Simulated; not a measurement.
The cost of calculations on SnH2Se2Cl2

SnH2Se2Cl2 has 7 atoms, and is taken here with a charge of +1 and with spin multiplicity 2. A run at the PBE0/def2-SVPD level (184 basis functions) finished in 43 s, on 2 threads of an Intel Xeon Platinum 8488C (Sapphire Rapids).

Neighbour distances: Sn–Se 2.50 Å, Sn–Cl 2.32 Å, Se–H 1.47 Å. Single point, run with an electronic-structure code. Settings: def2-mTZVPP (172 functions); unrestricted; core potential. LC-ωPBE took 15 s on 4 threads of an Arm Neoverse V2. Result: energy −5937.93650 hartree.

Another geometry was used too. Neighbour distances: Sn–Se 2.52 Å, Sn–Cl 2.34 Å, Se–H 1.47 Å. Single point, run with an electronic-structure code. Settings: def2-SVPD (184 functions); unrestricted; core potential. PBE0 took 43 s on 2 threads of an Intel Xeon Platinum 8488C (Sapphire Rapids). Result: energy −5937.09316 hartree.

The PBE0/def2-SVPD run was launched with:
    dft run input.yaml --threads 2 --pin off --max-ram 6090MiB --events-out events.jsonl --progress --plain --runs-dir runs

Each time is the wall time of a single run on a host shared with other jobs, which makes it rough. The program was a development build of December 2026, and later builds may differ in speed. Unless noted, its times include a search for a lower state from other starts. Results belong to these settings; their convergence is not shown here.
